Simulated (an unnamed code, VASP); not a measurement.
# The cost of calculations on Ga15As16

The system is a supercell of composition Ga15As16 with a charge of −2 per cell. A run at the PBE0 level (31 atoms, 1×1×1 k mesh) finished in 14 min in VASP, on one NVIDIA H100 GPU and 4 MPI ranks on an AMD EPYC 7R13 (Zen 3).

Cell: 31 atoms, edges of 9.812 Å, angles of 109.5°, 23.46 Å³ per atom. Single points with forces, stress and populations, computed with VASP 6.6.1. Settings: plane waves to 400 eV with PAW (As, Ga_d); a 1×1×1 k mesh; spin-polarised; total moment held.

| Method | Largest force (eV/Å) | Net moment (μB) | Wall time | Hardware | Notes |
| --- | --- | --- | --- | --- | --- |
| PBE | 0.029 | 1.00 | 5.1 min | 1 MPI rank, Intel Xeon |  |
| PBE0 | 0.269 | 1.00 | 14 min | 1 × NVIDIA H100 + 4 MPI ranks, AMD EPYC 7R13 (Zen 3) | PRECFOCK = Fast |

No ratio is drawn from the two times, since the runs differ in hardware and settings. The time of PBE0 includes a first step with PBE, which took 4.3 min. A busy host probably lengthened the run of PBE0.

Cell: 31 atoms, edges of 9.812 Å, angles of 109.5°, 23.46 Å³ per atom. Its atoms' positions may differ from those above. Single points with forces, run with the unnamed code. Settings: spin-polarised; total moment held. Hardware for each run: one NVIDIA H100 GPU and 2 threads of an AMD EPYC 7R13 (Zen 3).

| Method | Basis | k mesh | Gap (eV) | Largest force (eV/Å) | Net moment (μB) |
| --- | --- | --- | --- | --- | --- |
| PBE | PAW (an earlier set), 420 eV | 2×2×2 shifted | none | 0.279 | 1.00 |
| r²SCAN | PAW (an earlier set), 500 eV | 1×1×1 shifted | 0.23 | 0.383 | 1.00 |

Each step of the PBE0 run was launched with `mpirun -np 4 vasp_gam > vasp.out`.

Times are wall-clock times, each measured once on a shared host, where other jobs can slow it. Other jobs may have used the GPU too. The unnamed code was a development build of December 2026. Gaps lie between the cell's highest filled and lowest empty level on the k mesh. The 1×1×1 mesh is coarse, and a denser one would cost more. The results hold for the settings shown, and need not be converged.
